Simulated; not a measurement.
# Timings for NaNbGaP3O12: PBE and r²SCAN

The system is a periodic cell of composition NaNbGaP3O12. A run at the r²SCAN level (36 atoms, 3×3×3 k mesh) needed 1.9 min, on 1 thread of an Intel Xeon Platinum 8375C (Ice Lake).

Cell: 36 atoms, space group R3c, edges of 9.028 Å, angles of 57.4°, 13.57 Å³ per atom. Single points with forces, stress, populations and field gradients, computed with an electronic-structure code. Settings: a 3×3×3 k mesh; no spin polarisation. Each run used 1 thread of an Intel Xeon Platinum 8375C (Ice Lake).
- PBE (plane waves to 420 eV with PAW; also fields on a grid): 64 s; gap 2.63 eV, pressure −1.2 GPa, largest force 0.506 eV/Å
- r²SCAN (plane waves to 500 eV with PAW): 1.9 min; gap 2.96 eV, pressure −6.4 GPa, largest force 0.392 eV/Å

No ratio is drawn from the two times, since the runs differ in settings.

The r²SCAN run was launched with `dft run input.yaml --threads 1 --pin off --max-ram 2560MiB --backend cpu --events-out ev --progress --plain --runs-dir out`.

Times are wall-clock times, each measured once on a host shared with other jobs, which makes it rough. The times of the program are those of a development build of December 2026. Gaps are read on the k mesh, which can miss the band edges. Results belong to these settings; their convergence is not shown here.
